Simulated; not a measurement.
What PBE and CCSD(T) cost for CH4InO

CH4InO has 7 atoms, and is taken here with a charge of +1 and with spin multiplicity 1. A run at the CCSD(T)/def2-SVP level (74 basis functions) took 7.2 s, on 1 thread of an Intel Xeon 6975P-C (Granite Rapids). Every run below took under a minute.

Neighbour distances: In–O 2.01 Å, In–C 2.20 Å, O–H 0.96 Å, C–H 1.09 Å. Single points, run with an electronic-structure code. Settings: def2-SVP (74 functions); core potential. Hardware for each run: 1 thread of an Intel Xeon 6975P-C (Granite Rapids).

Method    Energy (hartree)  Correlation energy (hartree)  HOMO–LUMO gap (eV)  Wall time  Notes
BLYP      −305.41112        –                             1.86                2.5 s
PBE       −305.35233        –                             1.91                2.6 s
r²SCAN    −305.48773        –                             2.31                4.8 s
HF        −303.89078        –                             9.82                1.3 s
HSE06     −305.34274        –                             3.42                3.3 s
PBE0      −305.34931        –                             4.20                3.3 s
ωB97M-V   −305.36981        –                             8.43                23 s
PBE-QIDH  −305.02420        –                             –                   4.8 s      6 frozen orbitals
MP2       −304.30702        −0.41625                      –                   1.5 s      6 frozen orbitals
RPA@PBE   −304.53433        −0.68786                      –                   5.1 s      6 frozen orbitals
CCSD(T)   −304.34727        −0.45650                      –                   7.2 s      6 frozen orbitals

With matching settings and hardware, PBE-QIDH took about 1.8 times as long as PBE, MP2 about 0.58 times and RPA@PBE about 2.0 times. A ratio under one can come from fewer iterations or a quieter host. No ratio to PBE is drawn for CCSD(T), since the runs differ in settings. MP2 gives 91 % of the correlation energy of CCSD(T).

The CCSD(T) run was launched with:
    dft run input.yaml --threads 1 --pin off --max-ram 2610MiB --events-out events.jsonl --progress --plain --runs-dir runs

Each time is the wall time of a single run on a shared host, where other jobs can slow it. The program was a development build of December 2026, and later builds may differ in speed. Unless noted, its times include a search for a lower state from other starts. Results belong to these settings; their convergence is not shown here.
